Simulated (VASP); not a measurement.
# What PBE and r²SCAN cost for GaAs3

The system is a crystal of composition GaAs3. A run at the r²SCAN level (4 atoms, 8×8×8 k mesh) took 4.2 min in VASP, with 1 MPI rank on an Intel Xeon Platinum 8481C (Sapphire Rapids). Every run below took under five minutes.

Starting cell: 4 atoms, space group Pm-3m, edges of 4.500 Å, angles of 90°, 22.78 Å³ per atom. Relaxation of cell and atoms, run with VASP 6.6.1. Settings: plane waves to 500 eV with PAW (As, Ga_d); a 4×4×4 k mesh; no spin polarisation. PBE took 33 s with 1 MPI rank on an AMD EPYC (Zen 5). Result: relaxed volume 19.66 Å³/atom, no gap.

Another cell: 4 atoms, space group Pm-3m, edges of 4.406 Å, angles of 90°, 21.38 Å³ per atom. Single point with fields on a grid, run with VASP 6.6.1. Settings: plane waves to 550 eV with PAW (As, Ga_d); an 8×8×8 k mesh; no spin polarisation. r²SCAN took 4.2 min with 1 MPI rank on an Intel Xeon Platinum 8481C (Sapphire Rapids). Result: no gap, pressure −6.5 GPa.

The time of r²SCAN includes a first step with PBE, which took 58 s.

Each step of the r²SCAN run was launched with `mpirun -np 1 vasp_std > vasp.out`.

Each time is the wall time of a single run on a host shared with other jobs, which makes it rough. Results belong to these settings; their convergence is not shown here.
